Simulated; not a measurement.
# Sr8Sn6Ge2O24: results and run times by method

The system is a supercell of composition Sr8Sn6Ge2O24. A run at the HSE06 level (40 atoms, 1×1×1 shifted k mesh) needed 88 s, on 7 threads of an Arm Neoverse V2. Every run below took under five minutes.

Cell: 40 atoms, edges of 8.117 Å, angles of 90°, 13.37 Å³ per atom. Single points with forces, populations and analysis of states, computed with an electronic-structure code. Settings: a 1×1×1 shifted k mesh; no spin polarisation; symmetry off. Hardware for each run: 7 threads of an Arm Neoverse V2.

| Method | Basis | Gap (eV) | Largest force (eV/Å) | Wall time |
| --- | --- | --- | --- | --- |
| r²SCAN | PAW, 500 eV | 2.90 | 0.139 | 17 s |
| HSE06 | PAW, 420 eV | 3.88 | 0.141 | 88 s |

No cost ratio is given, since the runs differ in settings.

The HSE06 run was launched with `dft run in.yaml --threads 7 --pin off --max-ram 13300MiB --runs-dir r --events-out ev --progress --plain`.

Each time is the wall time of a single run on a host shared with other jobs, which makes it rough. The times of the program are those of a development build of December 2026. Gaps lie between the cell's highest filled and lowest empty level on the k mesh. The 1×1×1 mesh is coarse, and a denser one would cost more. The results hold for the settings shown, and need not be converged.
